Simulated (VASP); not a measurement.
# What PBE and r²SCAN cost for Hf4I15Br

The system is a supercell of composition Hf4I15Br. A run at the r²SCAN level (20 atoms, 3×3×2 k mesh) finished in 13 min in VASP, with 4 MPI ranks on an Intel Xeon 6975P-C (Granite Rapids).

Cell: 20 atoms, edges of 8.603, 8.603 and 13.073 Å, angles of 108.1°, 108.1° and 89.8°, 43.46 Å³ per atom. Single points with forces and stress, computed with VASP 6.6.1. Settings: a 3×3×2 k mesh; no spin polarisation.
- PBE (plane waves to 520 eV with PAW (Br, Hf_pv, I)): 17 min with 1 MPI rank on an Intel Xeon Platinum 8488C (Sapphire Rapids); gap 2.21 eV, pressure 0.3 GPa, largest force 0.055 eV/Å
- r²SCAN (plane waves to 440 eV with PAW (Br, Hf_pv, I); also field gradients): 13 min with 4 MPI ranks on an Intel Xeon 6975P-C (Granite Rapids); gap 2.52 eV, pressure −0.4 GPa, largest force 0.166 eV/Å

No ratio is drawn from the two times, since the runs differ in hardware and settings. The time of r²SCAN includes a first step with PBE, which took 4.4 min. A busy host probably lengthened the run of PBE.

Each step of the r²SCAN run was launched with `mpirun -np 4 vasp_std > vasp.out`.

Times are wall-clock times, each measured once on a host shared with other jobs, which makes it rough. Gaps lie between the cell's highest filled and lowest empty level on the k mesh. The results hold for the settings shown, and need not be converged.
